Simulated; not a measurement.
# Timings for CH3NO4Ti: HF and r²SCAN

CH3NO4Ti has 10 atoms, and is taken here as neutral and with spin multiplicity 1. A run at the r²SCAN-D4/def2-SVP level (130 basis functions) needed 2.7 s, on 2 threads of an Intel Xeon Platinum 8488C (Sapphire Rapids). Every run below took under ten seconds.

Neighbour distances include: Ti–O 1.69 to 2.40 Å, Ti–N 1.86 Å, N–O 1.24 Å, C–O 1.15 Å. Single points, run with an electronic-structure code. Hardware for each run: 2 threads of an Intel Xeon Platinum 8488C (Sapphire Rapids).
- r²SCAN-D4 (def2-SVP, 130 functions; no search from other starts): 2.7 s; energy −1244.36939 hartree, HOMO–LUMO gap 3.95 eV
- HF (STO-3G, 51 functions): 0.61 s; energy −1228.10171 hartree

No cost ratio is given, since the runs differ in settings.

The r²SCAN-D4/def2-SVP run was launched with `dft run input.yaml --threads 2 --pin off --max-ram 6090MiB --events-out events.jsonl --progress --plain --runs-dir runs`.

Each time is the wall time of a single run on a shared host, where other jobs can slow it. The program was a development build of December 2026, and later builds may differ in speed. Unless noted, its times include a search for a lower state from other starts. The results hold for the settings shown, and need not be converged.
